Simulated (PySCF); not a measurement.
# C4H6F2S at 2 levels of theory: results, times and hardware

C4H6F2S (SMILES C=C(SC)C(F)F) has 13 atoms, and is taken here as neutral and with spin multiplicity 1. An NMR calculation at the PBE0/pcSseg-1 level (156 basis functions) needed 15 s in PySCF, on 1 thread of an Arm Neoverse V1. Every run below took under a minute.

Neighbour distances: C–S 1.76 to 1.81 Å, C–F 1.36 Å, C–C 1.33 to 1.51 Å, C–H 1.07 to 1.10 Å. NMR calculation with field gradients, computed with PySCF 2.14.0 (with in-house routines). Settings: pcSseg-1 (156 functions); density fitting. BHandHLYP took 25 s on 1 thread of an Arm Neoverse N1. Result: mean C shielding 84.6 ppm, mean H shielding 27.90 ppm, HOMO–LUMO gap 8.24 eV.

Another geometry was used too. Neighbour distances: C–S 1.72 to 1.84 Å, C–F 1.34 to 1.40 Å, C–C 1.37 to 1.54 Å, C–H 1.05 to 1.20 Å. The geometry need not be a minimum. NMR calculation, run with PySCF 2.14.0 (with in-house routines). Settings: pcSseg-1 (156 functions); density fitting. PBE0 took 15 s on 1 thread of an Arm Neoverse V1. Result: mean C shielding 77.0 ppm, mean H shielding 27.28 ppm, HOMO–LUMO gap 5.65 eV.

Times are wall-clock times, each measured once on a host shared with other jobs, which makes it rough. The results hold for the settings shown, and need not be converged.
